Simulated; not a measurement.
# Pd3Al at 2 levels of theory: results, times and hardware

The system is a crystal of composition Pd3Al. A run at the r²SCAN level (4 atoms, 12×12×12 k mesh) finished in 32 s, on 1 thread of an Intel Xeon 6975P-C (Granite Rapids).

Cell: 4 atoms, space group Pm-3m, edges of 3.904 Å, angles of 90°, 14.88 Å³ per atom. Single points with forces, stress, bands on a path, DOS, Bader charges and populations, computed with an electronic-structure code. Settings: a 12×12×12 k mesh; no spin polarisation. Hardware for each run: 1 thread of an Intel Xeon 6975P-C (Granite Rapids).

| Method | Basis | Gap (eV) | Pressure (GPa) | Wall time | Notes |
| --- | --- | --- | --- | --- | --- |
| PBE | PAW, 420 eV | none | 0.0 | 20 s |  |
| r²SCAN | PAW, 500 eV | none | −4.3 | 32 s | also fields on a grid |

No ratio is drawn from the two times, since the runs differ in settings.

Starting cell: 4 atoms, space group Pm-3m, edges of 3.873 Å, angles of 90°, 14.52 Å³ per atom. Relaxation of cell and atoms, computed with an electronic-structure code. Settings: plane waves to 500 eV with PAW; a 12×12×12 k mesh; no spin polarisation. r²SCAN took 61 s on 1 thread of an Arm Neoverse V1. Result: relaxed volume 14.50 Å³/atom, no gap.

The r²SCAN (single point) run was launched with `dft run input.yaml --threads 1 --pin off --max-ram 2560MiB --backend cpu --events-out ev --progress --plain --runs-dir out`.

Each time is the wall time of a single run on a shared host, where other jobs can slow it. The program was a development build of December 2026, and later builds may differ in speed. Results belong to these settings; their convergence is not shown here.
